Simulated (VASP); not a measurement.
How long does r²SCAN take for K2Hg7?

The system is a crystal of composition K2Hg7. A run at the r²SCAN level (9 atoms, 6×6×6 k mesh) finished in 32 min in VASP, with 1 MPI rank on an Intel Xeon.

Starting cell: 9 atoms, space group P-3m1, edges of 6.960, 6.960 and 6.351 Å, angles of 90°, 90° and 120°, 29.60 Å³ per atom. Relaxation of cell and atoms, computed with VASP 6.6.1. Settings: plane waves to 600 eV with PAW (Hg, K_sv); a 7×7×6 k mesh; no spin polarisation. PBEsol took 28 min with 4 MPI ranks on an Intel Xeon Platinum 8488C (Sapphire Rapids). Result: relaxed volume 27.96 Å³/atom, no gap.

The cell is the same as at the start above. Single point with forces, stress and fields on a grid, computed with VASP 6.6.1. Settings: plane waves to 550 eV with PAW (Hg, K_sv); a 6×6×6 k mesh; no spin polarisation. r²SCAN took 32 min with 1 MPI rank on an Intel Xeon. Result: no gap, pressure 0.1 GPa, largest force 0.023 eV/Å.

The time of r²SCAN includes a first step with PBE, which took 8.3 min.

Each step of the r²SCAN run was launched with:
    mpirun -np 1 vasp_std > vasp.out

Each time is the wall time of a single run on a shared host, where other jobs can slow it. Results belong to these settings; their convergence is not shown here.
